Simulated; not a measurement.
# CH4BOSi at 2 levels of theory: results, times and hardware

CH4BOSi (SMILES B[Si]#C[OH2+]) has 8 atoms, and is taken here with a charge of +1 and with spin multiplicity 1. A geometry optimisation at the PBE0-D4/def2-TZVP level (154 basis functions) finished in 2.7 min, on 2 threads of an Intel Xeon Platinum 8259CL (Cascade Lake). Every run below took under five minutes.

Neighbour distances at the start include: Si–C 1.72 Å, B–Si 1.91 Å, C–O 1.48 Å, O–H 0.98 Å. Geometry optimisations, run with an electronic-structure code.
- B3LYP-D4 (def2-SVP, 80 functions; no search from other starts): 89 s on 1 thread of an Arm Neoverse V1; energy −429.53140 hartree
- PBE0-D4 (def2-TZVP, 154 functions): 2.7 min on 2 threads of an Intel Xeon Platinum 8259CL (Cascade Lake); energy −429.47762 hartree

No ratio is drawn from the two times, since the runs differ in hardware and settings.

The PBE0-D4/def2-TZVP run was launched with `dft run in.yaml --threads 2 --pin off --events-out ev --progress --plain --max-ram 4352MiB`.

Times are wall-clock times, each measured once on a shared host, where other jobs can slow it. The times of the program are those of a development build of December 2026. Unless noted, its times include a search for a lower state from other starts. Results belong to these settings; their convergence is not shown here.
